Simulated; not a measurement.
How long does CCSD(T) take for CW?

CW has 2 atoms, and is taken here as neutral and with spin multiplicity 7, which need not be its ground state. A run at the CCSD(T)/def2-QZVPP level (138 basis functions) needed 56 s, on one NVIDIA H100 GPU and 2 threads of an AMD EPYC 7R13 (Zen 3). Every run below took under a minute.

Neighbour distances: W–C 1.92 Å. Single points, run with an electronic-structure code. Settings: unrestricted; core potential.

Method    Basis                       Energy (hartree)  Correlation energy (hartree)  Wall time  Hardware                                            Notes
PBE       def2-SVP (46 functions)     −104.82556        –                             15 s       1 thread, Arm Neoverse V1
r²SCAN    def2-SVP (46 functions)     −104.85946        –                             25 s       1 thread, Arm Neoverse V1
HF        def2-SVP (46 functions)     −104.00801        –                             2.5 s      1 thread, Arm Neoverse V1
B3LYP     def2-SVP (46 functions)     −104.85285        –                             7.5 s      1 thread, Arm Neoverse V1
PBE0      def2-SVP (46 functions)     −104.77968        –                             9.5 s      1 thread, Arm Neoverse V1
ωB97M-V   def2-SVP (46 functions)     −104.71536        –                             36 s       1 thread, Arm Neoverse V1
B2PLYP    def2-SVP (46 functions)     −104.57971        –                             8.0 s      1 thread, Arm Neoverse V1                           5 frozen orbitals
RPA@PBE   def2-SVP (46 functions)     −104.30868        −0.33684                      16 s       1 thread, Arm Neoverse V1                           5 frozen orbitals
CCSD(T)   def2-SVP (46 functions)     −104.20792        −0.19991                      20 s       1 thread, Arm Neoverse V1                           5 frozen orbitals
CCSD(T)   def2-QZVPP (138 functions)  −104.33071        −0.27371                      56 s       1 × NVIDIA H100 + 2 threads, AMD EPYC 7R13 (Zen 3)  5 frozen orbitals
CCSDT(Q)  def2-SVP (46 functions)     −104.22268        −0.21467                      57 s       1 thread, Arm Neoverse V1                           5 frozen orbitals

No ratio to PBE/def2-SVP is drawn for the higher levels, because of different hardware or settings or searches for a lower state. Some correlated runs don't start from the lowest Hartree–Fock determinant. ⟨S²⟩ of the unrestricted determinant reaches 12.57, against 12.00 for a pure spin state. CCSDT(Q)/def2-SVP lies 14.76 millihartree below CCSD(T)/def2-SVP. The T1 diagnostic reaches 0.085, so coupled cluster is less dependable here than usual.

The CCSD(T)/def2-QZVPP run was launched with:
    dft run in.yaml --threads 2 --pin off --events-out ev --progress --plain --max-ram 24576MiB --backend cuda --devices 0, --max-vram 18GiB

Each time is the wall time of a single run on a shared host, where other jobs can slow it. Other jobs may have used the GPU too. The times of the program are those of a development build of December 2026. Unless noted, its times include a search for a lower state from other starts. Results belong to these settings; their convergence is not shown here.
